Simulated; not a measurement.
# CH2BeCl at 2 levels of theory: results, times and hardware

CH2BeCl has 5 atoms, and is taken here as neutral and with spin multiplicity 2. A run at the r²SCAN-D4/def2-SVP level (51 basis functions) took 1.6 s, on 1 thread of an Arm Neoverse V2. Every run below took under ten seconds.

Neighbour distances include: C–Cl 1.74 Å, Be–Cl 2.12 Å, Be–C 1.64 Å, C–H 1.08 Å. Single points, run with an electronic-structure code. Settings: unrestricted. Each run used 1 thread of an Arm Neoverse V2.
- r²SCAN-D4 (def2-SVP, 51 functions; no search from other starts): 1.6 s; energy −513.91352 hartree
- HF (STO-3G, 21 functions): 0.08 s; energy −507.51357 hartree

No cost ratio is given, since the runs differ in settings.

The r²SCAN-D4/def2-SVP run was launched with `dft run input.yaml --threads 1 --pin off --max-ram 2610MiB --events-out events.jsonl --progress --plain --runs-dir runs`.

Each time is the wall time of a single run on a shared host, where other jobs can slow it. The program was a development build of December 2026, and later builds may differ in speed. Unless noted, its times include a search for a lower state from other starts. The results hold for the settings shown, and need not be converged.
